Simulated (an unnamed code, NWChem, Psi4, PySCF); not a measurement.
# The cost of calculations on CsF

CsF (SMILES [F][Cs]) has 2 atoms, and is taken here as neutral and with spin multiplicity 3, which need not be its ground state. A run at the CCSD(T)/def2-TZVPP level (67 basis functions) took 7.5 s in the unnamed code, on 1 thread of an Intel Xeon Platinum 8488C (Sapphire Rapids).

Neighbour distances: Cs–F 2.35 Å. Single points, run with the unnamed code. Settings: def2-TZVPP (67 functions); unrestricted; core potential. Each one ran with 1 thread of an Intel Xeon Platinum 8488C (Sapphire Rapids).

| Method | Energy (hartree) | Correlation energy (hartree) | Wall time | Notes |
| --- | --- | --- | --- | --- |
| PBE | −119.80874 | – | 10 s |  |
| SVWN5 | −119.18731 | – | 4.5 s |  |
| r²SCAN | −119.86338 | – | 11 s |  |
| HF | −119.23156 | – | 1.6 s |  |
| B3LYP | −119.90399 | – | 11 s |  |
| HSE06 | −119.79483 | – | 11 s |  |
| ωB97M-V | −119.79428 | – | 98 s |  |
| PBE-QIDH | −119.73565 | – | 14 s | 1 frozen orbital |
| MP2 | −119.57871 | −0.34715 | 1.7 s | 1 frozen orbital |
| RPA@PBE | −119.79422 | −0.59859 | 15 s | 1 frozen orbital |
| CCSD(T) | −119.61329 | −0.38173 | 7.5 s | 1 frozen orbital |

No ratio to PBE is drawn for the higher levels, because of different settings or searches for a lower state. MP2 gives 91 % of the correlation energy of CCSD(T).

The geometry is the same as above. Single points, computed with Psi4 1.11. Settings: def2-TZVPP (67 functions); unrestricted; core potential.

| Method | Energy (hartree) | Correlation energy (hartree) | Dipole (D) | Hardware | Notes |
| --- | --- | --- | --- | --- | --- |
| revPBE | −119.89404 | – | 0.50 | 1 thread, Intel Xeon 6975P-C (Granite Rapids) | also forces |
| TPSS | −119.90619 | – | 0.67 | 1 thread, Intel Xeon 6975P-C (Granite Rapids) | also forces |
| HF | −119.23156 | – | 2.01 | 1 thread, Intel Xeon Platinum 8488C (Sapphire Rapids) | also forces |
| B3LYP | −119.90399 | – | 0.57 | 1 thread, Intel Xeon 6975P-C (Granite Rapids) | also forces |
| B2PLYP | −119.76992 | – | – | 1 thread, Intel Xeon 6975P-C (Granite Rapids) | 1 frozen orbital; density fitting for correlation |
| MP2 | −119.57871 | −0.34715 | – | 1 thread, Intel Xeon Platinum 8488C (Sapphire Rapids) | 1 frozen orbital |
| MP3 | −119.60066 | −0.36910 | – | 1 thread, Intel Xeon Platinum 8488C (Sapphire Rapids) | 1 frozen orbital |
| CCSD(T) | −119.61329 | −0.38173 | – | 1 thread, Intel Xeon Platinum 8488C (Sapphire Rapids) | 1 frozen orbital |

MP2 gives 91 % of the correlation energy of CCSD(T).

The geometry is the same as above. Single points, computed with PySCF 2.14.0. Settings: def2-TZVPP (67 functions); unrestricted; core potential. Each one ran with 1 thread of an Arm Neoverse V1.

| Method | Energy (hartree) | Correlation energy (hartree) | Dipole (D) | Notes |
| --- | --- | --- | --- | --- |
| PBE | −119.80874 | – | 0.38 |  |
| r²SCAN | −119.86338 | – | 0.78 |  |
| PBE0 | −119.79998 | – | 0.83 |  |
| B2PLYP | −119.76992 | – | – | 1 frozen orbital |
| CCSD(T) | −119.61329 | −0.38173 | – | 1 frozen orbital |

The geometry is the same as above. Single points, computed with NWChem 7.3.0. Settings: def2-TZVPP (67 functions); unrestricted; core potential.

| Method | Energy (hartree) | Correlation energy (hartree) | Dipole (D) | Hardware | Notes |
| --- | --- | --- | --- | --- | --- |
| revPBE | −119.89405 | – | 0.51 | 1 thread, Intel Xeon 6975P-C (Granite Rapids) |  |
| r²SCAN | −119.86338 | – | 0.78 | 1 thread, Intel Xeon 6975P-C (Granite Rapids) |  |
| HF | −119.23156 | – | 2.01 | 1 thread, Intel Xeon Platinum 8581C (Emerald Rapids) |  |
| PBE0 | −119.79998 | – | 0.83 | 1 thread, Intel Xeon 6975P-C (Granite Rapids) |  |
| B2PLYP | −119.76992 | – | – | 1 thread, Intel Xeon 6975P-C (Granite Rapids) | 1 frozen orbital |
| MP2 | −119.57871 | −0.34715 | – | 1 thread, Intel Xeon Platinum 8581C (Emerald Rapids) | 1 frozen orbital |
| MP3 | −119.60066 | −0.36910 | – | 1 thread, Intel Xeon 6975P-C (Granite Rapids) | 1 frozen orbital |
| CCSD(T) | −119.61329 | −0.38173 | – | 1 thread, Intel Xeon Platinum 8581C (Emerald Rapids) | 1 frozen orbital |

MP2 gives 91 % of the correlation energy of CCSD(T).

The CCSD(T) (unnamed code) run was launched with `dft run in.yaml --threads 1 --pin off --max-ram 3480MiB --events-out events.jsonl --progress --plain --runs-dir runs`.

Times are wall-clock times, each measured once on a shared host, where other jobs can slow it. The times of the unnamed code are those of a development build of December 2026. Unless noted, its times include a search for a lower state from other starts. The results hold for the settings shown, and need not be converged.
